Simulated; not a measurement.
# How long does CCSD(T) take for C2H5BN?

C2H5BN has 9 atoms, and is taken here with a charge of +1 and with spin multiplicity 1. A run at the CCSD(T)/def2-TZVPP level (194 basis functions) took 57 s, on 2 threads of an Arm Neoverse V2. Every run below took under a minute.

Neighbour distances: C–N 1.40 Å, B–C 1.33 to 1.44 Å, N–H 1.03 Å, C–H 1.09 Å. Single points, computed with an electronic-structure code. Settings: def2-TZVPP (194 functions). Hardware for each run: 2 threads of an Arm Neoverse V2.

| Method | Energy (hartree) | Correlation energy (hartree) | HOMO–LUMO gap (eV) | Wall time | Notes |
| --- | --- | --- | --- | --- | --- |
| PBE-D4 | −158.25887 | – | – | 2.2 s |  |
| r²SCAN-D4 | −158.36639 | – | – | 4.6 s |  |
| B3LYP-D4 | −158.48207 | – | – | 2.7 s |  |
| PBE0-D4 | −158.26510 | – | 3.11 | 2.5 s |  |
| ωB97M-V | −158.38211 | – | – | 8.0 s |  |
| CCSD(T) | −158.11289 | −0.68234 | – | 57 s | 4 frozen orbitals |

At the same numerical settings on the same kind of machine, r²SCAN-D4 took about 2.1 times as long as PBE-D4, ωB97M-V about 3.7 times and CCSD(T) about 26 times.

The CCSD(T) run was launched with `dft run in.yaml --threads 2 --pin off --events-out ev --progress --plain --max-ram 4352MiB`.

Times are wall-clock times, each measured once on a host shared with other jobs, which makes it rough. The times of the program are those of a development build of December 2026. Unless noted, its times include a search for a lower state from other starts. The results hold for the settings shown, and need not be converged.
